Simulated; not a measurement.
# The cost of calculations on Si24SbO46

The system is a supercell of composition Si24SbO46 with a charge of −1 per cell. A run at the HSE06 level (71 atoms, 1×1×1 shifted k mesh) needed 38 s, on one NVIDIA H100 GPU and 2 threads of an AMD EPYC 7R13 (Zen 3).

Cell: 71 atoms, edges of 9.902, 9.902 and 10.886 Å, angles of 90°, 90° and 120°, 13.02 Å³ per atom. Single points with forces, populations and analysis of states, run with an electronic-structure code. Settings: a 1×1×1 shifted k mesh; no spin polarisation; symmetry off.

| Method | Basis | Gap (eV) | Largest force (eV/Å) | Wall time | Hardware |
| --- | --- | --- | --- | --- | --- |
| PBE | PAW, 420 eV | 2.73 | 0.123 | 6.7 s | 1 × NVIDIA H100 + 4 threads, AMD EPYC 7R13 (Zen 3) |
| r²SCAN | PAW, 500 eV | 3.09 | 0.333 | 9.9 s | 1 × NVIDIA H100 + 4 threads, AMD EPYC 7R13 (Zen 3) |
| HSE06 | PAW, 420 eV | 3.67 | 0.468 | 38 s | 1 × NVIDIA H100 + 2 threads, AMD EPYC 7R13 (Zen 3) |

No ratio to PBE is drawn for r²SCAN or HSE06, since the runs differ in hardware or settings. The gap is 0.94 eV wider with HSE06 than with PBE.

The HSE06 run was launched with `dft run in.yaml --threads 2 --pin off --max-ram 30400MiB --runs-dir r --events-out ev --progress --plain --backend cuda --devices 0, --max-vram 18GiB`.

Each time is the wall time of a single run on a shared host, where other jobs can slow it. Other jobs may have used the GPU too. The times of the program are those of a development build of December 2026. Gaps lie between the cell's highest filled and lowest empty level on the k mesh. The 1×1×1 mesh is coarse, and a denser one would cost more. Results belong to these settings; their convergence is not shown here.
